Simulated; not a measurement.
# C2H5BN at 6 levels of theory: results, times and hardware

C2H5BN has 9 atoms, and is taken here with a charge of +1 and with spin multiplicity 1. A run at the CCSD(T)/def2-TZVPP level (194 basis functions) needed 51 s, on 2 threads of an Arm Neoverse V2.

Neighbour distances include: C–N 1.28 Å, C–C 1.24 Å, B–C 1.42 Å, N–H 1.01 Å. No bond of normal length joins C2H3BN, H and H, which come within 0.81 Å. Single points, computed with an electronic-structure code. Settings: def2-TZVPP (194 functions). Each run used 2 threads of an Arm Neoverse V2.
- PBE-D4: 1.7 s; energy −158.28945 hartree
- r²SCAN-D4: 3.7 s; energy −158.39909 hartree
- B3LYP-D4: 2.9 s; energy −158.51216 hartree
- PBE0-D4: 2.4 s; energy −158.29685 hartree, HOMO–LUMO gap 5.54 eV
- ωB97M-V: 7.5 s; energy −158.41502 hartree
- CCSD(T) (4 frozen orbitals): 51 s; energy −158.13371 hartree, correlation energy −0.66905 hartree

At the same numerical settings on the same kind of machine, r²SCAN-D4 took about 2.2 times as long as PBE-D4, ωB97M-V about 4.5 times and CCSD(T) about 31 times.

The CCSD(T) run was launched with `dft run in.yaml --threads 2 --pin off --events-out ev --progress --plain --max-ram 4352MiB`.

Times are wall-clock times, each measured once on a host shared with other jobs, which makes it rough. The times of the program are those of a development build of December 2026. Unless noted, its times include a search for a lower state from other starts. The results hold for the settings shown, and need not be converged.
